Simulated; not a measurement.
# What HF and r²SCAN cost for CHClGaSi

CHClGaSi (SMILES [Si]=[CH][Ga][Cl]) has 5 atoms, and is taken here as neutral and with spin multiplicity 2. A run at the r²SCAN-D4/def2-SVP level (87 basis functions) took 3.3 s, on 1 thread of an Intel Xeon 6975P-C (Granite Rapids).

Neighbour distances: Ga–Cl 2.20 Å, Ga–C 2.12 Å, Si–C 1.75 Å, C–H 1.08 Å. Single points, computed with an electronic-structure code. Settings: unrestricted. Hardware for each run: 1 thread of an Intel Xeon 6975P-C (Granite Rapids).

| Method | Basis | Energy (hartree) | Wall time | Notes |
| --- | --- | --- | --- | --- |
| r²SCAN-D4 | def2-SVP (87 functions) | −2712.61916 | 3.3 s | no search from other starts |
| HF | STO-3G (42 functions) | −2679.09851 | 6.9 s |  |

No cost ratio is given, since the runs differ in settings. ⟨S²⟩ of the unrestricted determinant reaches 1.19, against 0.75 for a pure spin state.

The r²SCAN-D4/def2-SVP run was launched with `dft run input.yaml --threads 1 --pin off --max-ram 2610MiB --events-out events.jsonl --progress --plain --runs-dir runs`.

Each time is the wall time of a single run on a host shared with other jobs, which makes it rough. The program was a development build of December 2026, and later builds may differ in speed. Unless noted, its times include a search for a lower state from other starts. Results belong to these settings; their convergence is not shown here.
